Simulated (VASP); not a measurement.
# What PBE and r²SCAN cost for Al16AsO23

The system is a supercell of composition Al16AsO23 with a charge of −1 per cell. A run at the r²SCAN level (40 atoms, 3×3×3 k mesh) needed 4.0 min in VASP, on one NVIDIA H100 GPU and 4 MPI ranks on an AMD EPYC 7R13 (Zen 3).

Cell: 40 atoms, edges of 6.953, 8.667 and 8.588 Å, angles of 47.5°, 66.8° and 65.6°, 8.57 Å³ per atom. Single points with forces and stress, run with VASP 6.6.1. Settings: a 3×3×3 k mesh; no spin polarisation.

| Method | Basis | Largest force (eV/Å) | Wall time | Hardware | Notes |
| --- | --- | --- | --- | --- | --- |
| PBE | PAW (Al, As, O), 520 eV | 0.058 | 16 min | 1 MPI rank, Intel Xeon |  |
| r²SCAN | PAW (Al, As, O), 580 eV | 0.141 | 4.0 min | 1 × NVIDIA H100 + 4 MPI ranks, AMD EPYC 7R13 (Zen 3) | also field gradients |

No cost ratio is given, since the runs differ in hardware and settings. The time of r²SCAN includes a first step with PBE, which took 1.7 min. A busy host probably lengthened the run of r²SCAN.

Each step of the r²SCAN run was launched with `mpirun -np 4 vasp_std > vasp.out`.

Times are wall-clock times, each measured once on a host shared with other jobs, which makes it rough. Other jobs may have used the GPU too. The results hold for the settings shown, and need not be converged.
